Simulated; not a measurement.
# YSi at 13 levels of theory: results, times and hardware

YSi has 2 atoms, and is taken here with a charge of +1 and with spin multiplicity 5, which need not be its ground state. A run at the full CI/def2-SVP level (49 basis functions) took 5.0 min, on 1 thread of an AMD EPYC 9R45 (Zen 5).

Neighbour distances: Y–Si 2.66 Å. Single points, run with an electronic-structure code. Settings: def2-SVP (49 functions); core potential. Each run used 1 thread of an AMD EPYC 9R45 (Zen 5).

| Method | Energy (hartree) | Correlation energy (hartree) | Wall time | Notes |
| --- | --- | --- | --- | --- |
| LDA | −326.06713 | – | 1.7 s | unrestricted |
| PBE | −327.20033 | – | 4.8 s | unrestricted |
| r²SCAN | −327.33109 | – | 7.5 s | unrestricted |
| HF | −326.42190 | – | 0.66 s | unrestricted |
| B3LYP | −327.36837 | – | 1.2 s | unrestricted |
| PBE0 | −327.21043 | – | 1.6 s | unrestricted |
| ωB97M-V | −327.23833 | – | 7.0 s | unrestricted |
| B2PLYP | −327.07245 | – | 3.0 s | 9 frozen orbitals; unrestricted |
| MP2 | −326.60322 | −0.18268 | 0.24 s | 5 frozen orbitals; restricted open-shell; no search from other starts; density fitting; also forces |
| RPA@PBE | −326.58564 | −0.18465 | 5.5 s | 9 frozen orbitals; unrestricted |
| CCSD(T) | −326.51631 | −0.09441 | 3.4 s | 9 frozen orbitals; unrestricted |
| CCSDT(Q) | −326.51789 | −0.09599 | 9.0 s | 9 frozen orbitals; unrestricted |
| full CI | −326.51717 | – | 5.0 min | 9 frozen orbitals; restricted open-shell |

No ratio to PBE is drawn for the higher levels, because of different settings or searches for a lower state. CCSDT(Q) lies 1.58 millihartree below CCSD(T).

The full CI run was launched with `dft run in.yaml --threads 1 --pin off --events-out ev --progress --plain --max-ram 2393MiB`.

Each time is the wall time of a single run on a shared host, where other jobs can slow it. The program was a development build of December 2026, and later builds may differ in speed. Unless noted, its times include a search for a lower state from other starts. The results hold for the settings shown, and need not be converged.
